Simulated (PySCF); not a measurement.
# C9H17NSi at 2 levels of theory: results, times and hardware

C9H17NSi (SMILES C=C[Si](C=C)(C=C)NC(C)C) has 28 atoms, and is taken here as neutral and with spin multiplicity 1. An NMR calculation at the B3LYP/pcSseg-1 level (279 basis functions) finished in 30 s in PySCF, on 2 threads of an AMD EPYC 9R45 (Zen 5).

Neighbour distances include: Si–N 1.74 Å, Si–C 1.88 Å, C–N 1.46 Å, C–C 1.34 to 1.53 Å. NMR calculations, computed with PySCF 2.14.0 (with in-house routines). Settings: pcSseg-1 (279 functions); density fitting. Each one ran with 2 threads of an AMD EPYC 9R45 (Zen 5).

| Method | Mean C shielding (ppm) | Mean H shielding (ppm) | HOMO–LUMO gap (eV) | Wall time | Notes |
| --- | --- | --- | --- | --- | --- |
| B3LYP | 71.0 | 27.46 | 5.49 | 30 s |  |
| PBE0 | 76.5 | 27.28 | 5.91 | 45 s | also field gradients and fields on a grid |

No cost ratio is given, since the runs differ in settings.

Times are wall-clock times, each measured once on a shared host, where other jobs can slow it. Results belong to these settings; their convergence is not shown here.
